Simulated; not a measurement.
The cost of calculations on C3H3S

C3H3S (SMILES C=C=C[S-]) has 7 atoms, and is taken here with a charge of −1 and with spin multiplicity 1. A run at the CCSD(T)/def2-TZVPPD level (213 basis functions) took 62 s, on 2 threads of an Intel Xeon Platinum 8175M (Skylake). Every run below took under five minutes.

Neighbour distances: C–S 1.74 Å, C–C 1.31 Å, C–H 1.09 to 1.10 Å. Single points, computed with an electronic-structure code. Settings: def2-TZVPPD (213 functions). Hardware for each run: 2 threads of an Intel Xeon Platinum 8175M (Skylake).

Method     Energy (hartree)  Correlation energy (hartree)  HOMO–LUMO gap (eV)  Wall time  Notes
PBE-D4     −514.03450        –                             –                   2.5 s
r²SCAN-D4  −514.25223        –                             –                   4.4 s
B3LYP-D4   −514.38443        –                             –                   4.0 s
PBE0-D4    −514.06943        –                             4.05                3.4 s
ωB97M-V    −514.27571        –                             –                   11 s
CCSD(T)    −513.61426        −0.72559                      –                   62 s       8 frozen orbitals

On like hardware and at like settings, r²SCAN-D4 took about 1.8 times as long as PBE-D4, ωB97M-V about 4.5 times and CCSD(T) about 25 times.

The CCSD(T) run was launched with:
    dft run in.yaml --threads 2 --pin off --events-out ev --progress --plain --max-ram 4352MiB

Each time is the wall time of a single run on a host shared with other jobs, which makes it rough. The program was a development build of December 2026, and later builds may differ in speed. Unless noted, its times include a search for a lower state from other starts. The results hold for the settings shown, and need not be converged.
